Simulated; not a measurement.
What PBE and HSE06 cost for As2Se3

The system is a crystal of composition As2Se3. A run at the HSE06 level (20 atoms, 4×2×2 k mesh) needed 4.8 min, on one NVIDIA H100 GPU and 2 threads of an AMD EPYC 7R13 (Zen 3).

Cell: 20 atoms, space group P2_1/c, edges of 4.325, 9.996 and 12.798 Å, angles of 90°, 109.2° and 90°, 26.13 Å³ per atom. Single points with forces, stress and bands on a path, computed with an electronic-structure code. Settings: no spin polarisation. Each run used one NVIDIA H100 GPU and 2 threads of an AMD EPYC 7R13 (Zen 3).

Method  Basis        k mesh  Gap (eV)  Pressure (GPa)  Largest force (eV/Å)  Wall time  Notes
PBE     PAW, 420 eV  6×4×2   1.27      2.4             0.335                 11 s
r²SCAN  PAW, 500 eV  6×4×2   1.54      0.8             0.051                 8.3 s      also fields on a grid
HSE06   PAW, 420 eV  4×2×2   2.05      0.2             0.217                 4.8 min
PBE0    PAW, 420 eV  4×2×2   2.72      0.1             0.243                 5.2 min

No ratio to PBE is drawn for r²SCAN, HSE06 or PBE0, since the runs differ in settings.

Starting cell: 20 atoms, space group P2_1/c, edges of 4.491, 10.377 and 12.829 Å, angles of 90°, 110° and 90°, 28.08 Å³ per atom. Relaxations of cell and atoms, computed with an electronic-structure code. Settings: a 6×4×4 k mesh; no spin polarisation.

Method  Basis                         Relaxed volume (Å³/atom)  Gap (eV)  Wall time  Hardware
PBE     PAW (an earlier set), 420 eV  29.98                     1.52      9.3 min    8 threads, Intel Xeon Platinum 8488C (Sapphire Rapids)
r²SCAN  PAW, 500 eV                   28.18                     1.76      9.9 min    4 threads, Intel Xeon Platinum 8488C (Sapphire Rapids)

No ratio is drawn from the two times, since the runs differ in hardware and settings.

The r²SCAN (relaxation) run was launched with:
    dft run input.yaml --threads 4 --pin off --max-ram 10240MiB --backend cpu --events-out ev --progress --plain --runs-dir out

Times are wall-clock times, each measured once on a shared host, where other jobs can slow it. Other jobs may have used the GPU too. The times of the program are those of a development build of December 2026. Gaps are read on the k mesh, which can miss the band edges. Results belong to these settings; their convergence is not shown here.
